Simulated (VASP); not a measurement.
# Ba2IrO4: results and run times by method

The system is a crystal of composition Ba2IrO4. A relaxation of cell and atoms at the r²SCAN level (7 atoms, 14×14×14 k mesh) needed 2.8 h in VASP, with 2 MPI ranks on an AMD EPYC 9R14 (Zen 4).

Starting cell: 7 atoms, space group I4/mmm, edges of 7.299 Å, angles of 147.9°, 147.9° and 46°, 15.61 Å³ per atom. Relaxations of cell and atoms, run with VASP 6.6.1. Settings: plane waves to 600 eV with PAW (Ba_sv, Ir, O); a 14×14×14 k mesh; no spin polarisation.
- PBE-D3(BJ): 43 min with 2 MPI ranks on an Intel Xeon 6975P-C (Granite Rapids); relaxed volume 15.56 Å³/atom, no gap
- RPBE: 70 min with 2 MPI ranks on an Intel Xeon 6975P-C (Granite Rapids); relaxed volume 16.39 Å³/atom, no gap
- r²SCAN: 2.8 h with 2 MPI ranks on an AMD EPYC 9R14 (Zen 4); relaxed volume 15.62 Å³/atom, no gap

No ratio to PBE-D3(BJ) is drawn for r²SCAN, since the runs differ in hardware and settings. The cell relaxes to 15.62 Å³ per atom with r²SCAN, against 15.56 with PBE-D3(BJ). A busy host probably lengthened the run of RPBE.

The r²SCAN run was launched with `mpirun -np 2 vasp_std > vasp.out`.

Times are wall-clock times, each measured once on a shared host, where other jobs can slow it. The results hold for the settings shown, and need not be converged.
